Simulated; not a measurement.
What PBE and CCSDT(Q) cost for TaNH2

TaNH2 has 4 atoms, and is taken here as neutral and with spin multiplicity 3, which need not be its ground state. A run at the CCSDT(Q)/def2-SVP level (56 basis functions) took 2.2 min, on 1 thread of an Intel Xeon 6975P-C (Granite Rapids). Every run below took under five minutes.

Neighbour distances: Ta–N 1.96 Å, N–H 1.01 Å. Single points, run with an electronic-structure code. Settings: def2-SVP (56 functions); core potential. Each run used 1 thread of an Intel Xeon 6975P-C (Granite Rapids).

Method    Energy (hartree)  Correlation energy (hartree)  Dipole (D)  Wall time  Notes
LDA       −112.22437        –                             –           6.5 s      unrestricted
PBE       −112.77239        –                             –           18 s       unrestricted
r²SCAN    −112.80693        –                             0.80        36 s       unrestricted; also forces
HF        −111.88551        –                             –           3.0 s      unrestricted
B3LYP     −112.83462        –                             –           8.5 s      unrestricted
PBE0      −112.73196        –                             0.77        11 s       unrestricted; also forces
r²SCAN0   −112.74955        –                             –           46 s       unrestricted
B2PLYP    −112.55972        –                             –           17 s       5 frozen orbitals; unrestricted
MP2       −112.12910        −0.24359                      –           4.1 s      5 frozen orbitals; unrestricted
RPA@PBE   −112.29667        −0.44367                      –           16 s       5 frozen orbitals; unrestricted
CCSD(T)   −112.16764        −0.29130                      –           59 s       5 frozen orbitals; restricted open-shell; also forces
CCSDT(Q)  −112.17003        −0.29370                      –           2.2 min    5 frozen orbitals; restricted open-shell

No ratio to PBE is drawn for the higher levels, because of different settings or searches for a lower state. ⟨S²⟩ of the unrestricted determinant reaches 2.55, against 2.00 for a pure spin state. CCSDT(Q) lies 2.39 millihartree below CCSD(T).

The CCSDT(Q) run was launched with:
    dft run in.yaml --threads 1 --pin off --events-out ev --progress --plain --max-ram 2393MiB

Each time is the wall time of a single run on a host shared with other jobs, which makes it rough. The times of the program are those of a development build of December 2026. Unless noted, its times include a search for a lower state from other starts. The results hold for the settings shown, and need not be converged.
